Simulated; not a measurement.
C5H3NS at 2 levels of theory: results, times and hardware

C5H3NS (SMILES CC#CC(=S)C#N) has 10 atoms, and is taken here as neutral and with spin multiplicity 1. A run at the r²SCAN-D4/def2-SVP level (117 basis functions) finished in 2.7 s, on 2 threads of an Arm Neoverse V1. Every run below took under ten seconds.

Neighbour distances: C–S 1.65 Å, C–N 1.15 Å, C–C 1.21 to 1.44 Å, C–H 1.09 Å. Single points, computed with an electronic-structure code. Each run used 2 threads of an Arm Neoverse V1.

Method     Basis                     Energy (hartree)  Wall time  Notes
r²SCAN-D4  def2-SVP (117 functions)  −644.69104        2.7 s      no search from other starts
HF         STO-3G (42 functions)     −635.53940        1.0 s

No cost ratio is given, since the runs differ in settings.

The r²SCAN-D4/def2-SVP run was launched with:
    dft run input.yaml --threads 2 --pin off --max-ram 4350MiB --events-out events.jsonl --progress --plain --runs-dir runs

Each time is the wall time of a single run on a shared host, where other jobs can slow it. The program was a development build of December 2026, and later builds may differ in speed. Unless noted, its times include a search for a lower state from other starts. Results belong to these settings; their convergence is not shown here.
